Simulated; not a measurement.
# How long does HSE06 take for Si48O96Cl?

The system is a supercell of composition Si48O96Cl. A run at the HSE06 level (145 atoms, 1×1×1 k mesh) finished in 8.4 min, on 8 threads of an Intel Xeon 6975P-C (Granite Rapids), building on an earlier run. Every run below took under ten minutes.

Cell: 145 atoms, edges of 11.362, 14.372 and 14.189 Å, angles of 90°, 90° and 108.4°, 15.16 Å³ per atom. Single points with forces, run with an electronic-structure code. Settings: a 1×1×1 k mesh; spin-polarised; total moment held. Each one ran with 8 threads of an Intel Xeon 6975P-C (Granite Rapids).

| Method | Basis | Gap (eV) | Largest force (eV/Å) | Net moment (μB) | Wall time | Notes |
| --- | --- | --- | --- | --- | --- | --- |
| PBE | PAW (an earlier set), 420 eV | 1.12 | 0.028 | 1.00 | 12 s | started from an earlier run |
| r²SCAN | PAW (an earlier set), 500 eV | 1.70 | 0.339 | 1.00 | 52 s |  |
| HSE06 | PAW (an earlier set), 420 eV | 2.91 | 0.415 | 1.00 | 8.4 min | started from an earlier run; also populations, field gradients and analysis of states |

No ratio to PBE is drawn for r²SCAN or HSE06, since the runs differ in settings. The gap is 1.79 eV wider with HSE06 than with PBE.

The HSE06 run was launched with `dft run input.yaml --threads 8 --pin off --max-ram 19783MiB --backend cpu --events-out ev --progress --plain --runs-dir out`.

Each time is the wall time of a single run on a host shared with other jobs, which makes it rough. The program was a development build of December 2026, and later builds may differ in speed. With spin, its times can include a search for a lower state. Gaps lie between the cell's highest filled and lowest empty level on the k mesh. Results belong to these settings; their convergence is not shown here.
